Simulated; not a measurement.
# GaGeO2F at 4 levels of theory: results, times and hardware

GaGeO2F (SMILES [F][Ga-]12[O][Ge+]1[O]2) has 5 atoms, and is taken here as neutral and with spin multiplicity 1. A run at the CCSD(T)/def2-SVP level (106 basis functions) took 55 s, on 1 thread of an AMD EPYC (Zen 3). Every run below took under a minute.

Neighbour distances: Ga–Ge 2.65 Å, Ga–F 1.75 Å, Ge–O 1.86 Å, Ga–O 1.84 Å. Single points, computed with an electronic-structure code. Hardware for each run: 1 thread of an AMD EPYC (Zen 3).

| Method | Basis | Energy (hartree) | Correlation energy (hartree) | HOMO–LUMO gap (eV) | Dipole (D) | Wall time | Notes |
| --- | --- | --- | --- | --- | --- | --- | --- |
| PBE0 | def2-TZVPD (228 functions) | −4251.62217 | – | 5.97 | 1.50 | 47 s | also forces |
| MP2 | def2-TZVPP (189 functions) | −4249.18563 | −1.17460 | – | – | 21 s | 21 frozen orbitals |
| CCSD(T) | def2-SVP (106 functions) | −4248.16092 | −0.98914 | – | – | 55 s | 21 frozen orbitals |

No ratio to PBE0/def2-TZVPD is drawn for MP2/def2-TZVPP or CCSD(T)/def2-SVP, since the runs differ in settings.

Another geometry was used too. Neighbour distances: Ga–Ge 2.64 Å, Ga–F 1.74 Å, Ge–O 1.83 Å, Ga–O 1.81 to 1.82 Å. Single point, run with an electronic-structure code. Settings: def2-SVP (106 functions); no search from other starts. r²SCAN-D4 took 6.9 s on 1 thread of an AMD EPYC (Zen 3). Result: energy −4251.44246 hartree, HOMO–LUMO gap 4.33 eV.

The CCSD(T)/def2-SVP run was launched with `dft run input.yaml --threads 1 --pin off --max-ram 2610MiB --events-out events.jsonl --progress --plain --runs-dir runs`.

Each time is the wall time of a single run on a shared host, where other jobs can slow it. The times of the program are those of a development build of December 2026. Unless noted, its times include a search for a lower state from other starts. Results belong to these settings; their convergence is not shown here.
